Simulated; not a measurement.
# The cost of calculations on P

The system is a crystal of composition P. A run at the r²SCAN level (2 atoms, 18×18×18 k mesh) took 78 s, on 1 thread of an Arm Neoverse V1.

Cell: 2 atoms, space group R-3m, edges of 3.669 Å, angles of 56.6°, 16.11 Å³ per atom. Single points with forces, stress, bands on a path, DOS, Bader charges, populations and fields on a grid, computed with an electronic-structure code. Settings: an 18×18×18 k mesh; no spin polarisation.

| Method | Basis | Gap (eV) | Pressure (GPa) | Largest force (eV/Å) | Wall time | Hardware |
| --- | --- | --- | --- | --- | --- | --- |
| PBE | PAW, 420 eV | none | 0.0 | 0.000 | 70 s | 1 thread, Arm Neoverse N1 |
| r²SCAN | PAW, 500 eV | none | −1.3 | 0.198 | 78 s | 1 thread, Arm Neoverse V1 |

No cost ratio is given, since the runs differ in hardware and settings.

The r²SCAN run was launched with `dft run input.yaml --threads 1 --pin off --max-ram 2560MiB --backend cpu --events-out ev --progress --plain --runs-dir out`.

Times are wall-clock times, each measured once on a shared host, where other jobs can slow it. The times of the program are those of a development build of December 2026. Results belong to these settings; their convergence is not shown here.
